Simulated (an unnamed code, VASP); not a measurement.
# KCaBr3: results and run times by method

The system is a crystal of composition KCaBr3. A relaxation of cell and atoms at the r²SCAN+rVV10 level (5 atoms, 4×4×4 k mesh) took 93 s in the unnamed code, on 2 threads of an Arm Neoverse V1.

Starting cell: 5 atoms, space group R3m, edges of 5.637 Å, angles of 88.7°, 35.80 Å³ per atom. Relaxation of cell and atoms, computed with the unnamed code. Settings: plane waves to 500 eV with PAW; a 4×4×4 k mesh; no spin polarisation. r²SCAN+rVV10 took 93 s on 2 threads of an Arm Neoverse V1. Result: relaxed volume 35.88 Å³/atom, gap 4.60 eV.

Another cell: 10 atoms, edges of 11.323, 5.650 and 5.620 Å, angles of 90°, 90° and 88.4°, 35.94 Å³ per atom. Single point with forces and stress, run with VASP 6.6.1. Settings: plane waves to 500 eV with PAW (Br, Ca_sv, K_sv); a 2×4×4 k mesh; no spin polarisation; PBEsol. Result: gap 4.00 eV, pressure 0.1 GPa, largest force 0.007 eV/Å.

The r²SCAN+rVV10 run was launched with `dft run input.yaml --threads 2 --pin off --max-ram 2211MiB --backend cpu --events-out ev --progress --plain --runs-dir out`.

Each time is the wall time of a single run on a host shared with other jobs, which makes it rough. The unnamed code was a development build of December 2026, and later builds may differ in speed. Gaps are read on the k mesh, which can miss the band edges. The results hold for the settings shown, and need not be converged.
